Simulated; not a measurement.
# The cost of calculations on In2P

In2P has 3 atoms, and is taken here as neutral and with spin multiplicity 2. A run at the CCSD(T)/def2-TZVPP level (142 basis functions) finished in 24 s, on 4 threads of an Arm Neoverse V1, building on an earlier run. Every run below took under five minutes.

Neighbour distances: In–P 2.57 Å. Single points, run with an electronic-structure code. Settings: unrestricted; no search from other starts; core potential; started from an earlier run. Each run used 4 threads of an Arm Neoverse V1.

| Method | Basis | Energy (hartree) | Correlation energy (hartree) | Wall time | Notes |
| --- | --- | --- | --- | --- | --- |
| PBE-D4 | def2-TZVP (137 functions) | −721.51661 | – | 7.0 s |  |
| B97M-V | def2-TZVP (137 functions) | −721.56895 | – | 67 s |  |
| r²SCAN-D4 | def2-TZVP (137 functions) | −721.76951 | – | 11 s |  |
| BHLYP-D4 | def2-TZVP (137 functions) | −721.50947 | – | 6.5 s |  |
| HSE06-D4 | def2-TZVP (137 functions) | −721.52354 | – | 6.0 s |  |
| ωB97X-V | def2-TZVP (137 functions) | −721.53897 | – | 17 s |  |
| B2PLYP | def2-TZVP (137 functions) | −721.10784 | – | 5.5 s | 13 frozen orbitals |
| MP2 | def2-TZVP (137 functions) | −719.86168 | −0.65384 | 2.4 s | 13 frozen orbitals |
| RPA@PBE | def2-TZVP (137 functions) | −720.11326 | −0.95628 | 9.5 s | 13 frozen orbitals |
| CCSD(T) | def2-TZVPP (142 functions) | −719.89162 | −0.68374 | 24 s | 13 frozen orbitals |

No ratio to PBE-D4/def2-TZVP is drawn for the higher levels, because of different settings or a start from an earlier run.

The CCSD(T)/def2-TZVPP run was launched with `dft run in.yaml --threads 4 --pin off --events-out ev --progress --plain --max-ram 3916MiB`.

Each time is the wall time of a single run on a host shared with other jobs, which makes it rough. The times of the program are those of a development build of December 2026. The results hold for the settings shown, and need not be converged.
